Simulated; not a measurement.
How long does CCSD(T) take for C9H19NOSiZr?

C9H19NOSiZr has 32 atoms, and is taken here as neutral and with spin multiplicity 1. A run at the CCSD(T)/def2-TZVPP level (705 basis functions) finished in 6.4 min, on one NVIDIA H100 GPU and 10 threads of an AMD EPYC 7R13 (Zen 3).

Neighbour distances include: Zr–O 1.92 Å, Zr–N 2.04 Å, Zr–C 2.26 to 3.12 Å, Si–C 1.85 Å. Single points, computed with an electronic-structure code. Settings: core potential. Each run used one NVIDIA H100 GPU and 10 threads of an AMD EPYC 7R13 (Zen 3).

Method     Basis                        Energy (hartree)  Correlation energy (hartree)  HOMO–LUMO gap (eV)  Dipole (D)  Wall time  Notes
BLYP-D4    def2-TZVPP (705 functions)   −821.02790        –                             3.58                –           3.1 s
revPBE-D4  def2-TZVPP (705 functions)   −821.13897        –                             3.59                –           2.8 s
B97M-V     def2-TZVPP (705 functions)   −821.15852        –                             3.96                –           4.3 s
r²SCAN-D4  def2-TZVPP (705 functions)   −820.95622        –                             3.90                0.99        4.0 s      also forces
HSE06-D4   def2-TZVPP (705 functions)   −820.50376        –                             4.78                –           3.1 s
PBE0-D4    def2-TZVPP (705 functions)   −820.54129        –                             5.55                –           2.9 s
ωB97X-V    def2-TZVPP (705 functions)   −821.01663        –                             9.89                –           4.5 s
PBE-QIDH   def2-TZVPP (705 functions)   −820.31320        –                             –                   –           4.9 s      16 frozen orbitals
MP2        def2-QZVPP (1348 functions)  −819.64181        −2.66862                      –                   –           10 s       16 frozen orbitals
RPA@PBE    def2-TZVPP (705 functions)   −820.77487        −3.99188                      –                   –           7.0 s      16 frozen orbitals
CCSD(T)    def2-TZVPP (705 functions)   −819.61381        −2.67506                      –                   –           6.4 min    16 frozen orbitals

No ratio to BLYP-D4/def2-TZVPP is drawn for the higher levels, because of different settings or a GPU on a shared host.

The CCSD(T)/def2-TZVPP run was launched with:
    dft run in.yaml --threads 10 --pin off --events-out ev --progress --plain --max-ram 110592MiB --backend cuda --devices 0, --max-vram 75GiB

Times are wall-clock times, each measured once on a shared host, where other jobs can slow it. The program was a development build of December 2026, and later builds may differ in speed. Unless noted, its times include a search for a lower state from other starts. The results hold for the settings shown, and need not be converged.
